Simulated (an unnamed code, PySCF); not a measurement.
# CBr2F2: ωB97X and PBE0

CBr2F2 has 5 atoms, and is taken here with a charge of −1 and with spin multiplicity 2. A run at the PBE0/def2-TZVPD level (231 basis functions) took 13 s in the unnamed code, on 2 threads of an Arm Neoverse V1.

Neighbour distances: C–Br 1.96 Å, C–F 1.33 Å. Single point, computed with the unnamed code. Settings: def2-TZVPD (231 functions); unrestricted; no search from other starts. PBE0 took 13 s on 2 threads of an Arm Neoverse V1. Result: energy −5385.37947 hartree.

Another geometry was used too. Neighbour distances: C–Br 2.15 to 2.45 Å, C–F 1.33 Å. Single point with fields on a grid, run with PySCF 2.14.0 (with in-house routines). Settings: ma-def2-TZVP (209 functions); unrestricted; density fitting; ωB97X-D3(BJ). Result: energy −5386.08987 hartree.

The PBE0/def2-TZVPD run was launched with `dft run input.yaml --threads 2 --pin off --max-ram 4350MiB --events-out events.jsonl --progress --plain --runs-dir runs`.

Times are wall-clock times, each measured once on a shared host, where other jobs can slow it. The unnamed code was a development build of December 2026, and later builds may differ in speed. Results belong to these settings; their convergence is not shown here.
